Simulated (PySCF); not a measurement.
# C8H8O4: results and run times by method

C8H8O4 (SMILES CC(=O)Oc1ccc(C(C)=O)o1) has 20 atoms, and is taken here as neutral and with spin multiplicity 1. A run at the PBE0/def2-SVP level (208 basis functions) needed 19 s in PySCF, on 1 thread of an Arm Neoverse V1. Every run below took under a minute.

Neighbour distances: C–O 1.20 to 1.36 Å, C–C 1.37 to 1.51 Å, C–H 1.07 to 1.09 Å. NMR calculation, run with PySCF 2.14.0 (with in-house routines). Settings: 6-31G* (184 functions); density fitting. WP04 took 37 s on 1 thread of an Arm Neoverse V1. Result: mean C shielding 77.7 ppm, mean H shielding 29.36 ppm, HOMO–LUMO gap 4.26 eV.

The geometry is the same as above. Single point, run with PySCF 2.14.0 (with in-house routines). Settings: def2-SVP (208 functions); density fitting. PBE0 took 19 s on 1 thread of an Arm Neoverse V1. Result: energy −609.43076 hartree, HOMO–LUMO gap 5.30 eV, dipole 4.34 D.

Times are wall-clock times, each measured once on a shared host, where other jobs can slow it. Results belong to these settings; their convergence is not shown here.
